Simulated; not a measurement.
# How long does PBE0 take for In5P5?

In5P5 has 10 atoms, and is taken here as neutral and with spin multiplicity 1. A run at the PBE0-D4/def2-TZVP level (435 basis functions) took 58 s, on 4 threads of an Arm Neoverse V2, building on an earlier run. Every run below took under a minute.

Neighbour distances: In–In 3.37 to 3.44 Å, In–P 2.82 to 3.10 Å, P–P 2.16 to 2.30 Å. Single points, run with an electronic-structure code. Settings: def2-TZVP (435 functions); no search from other starts; core potential; started from an earlier run. Each run used 4 threads of an Arm Neoverse V2.
- PBE-D4 (also forces): 19 s; energy −2657.09513 hartree, HOMO–LUMO gap 1.47 eV, dipole 1.15 D
- r²SCAN-D4: 39 s; energy −2658.02657 hartree, HOMO–LUMO gap 1.68 eV
- PBE0-D4: 58 s; energy −2657.18590 hartree, HOMO–LUMO gap 2.68 eV

No ratio to PBE-D4 is drawn for r²SCAN-D4 or PBE0-D4, since the runs differ in settings.

The PBE0-D4 run was launched with `dft run in.yaml --threads 4 --pin off --events-out ev --progress --plain --max-ram 6963MiB`.

Each time is the wall time of a single run on a shared host, where other jobs can slow it. The times of the program are those of a development build of December 2026. The results hold for the settings shown, and need not be converged.
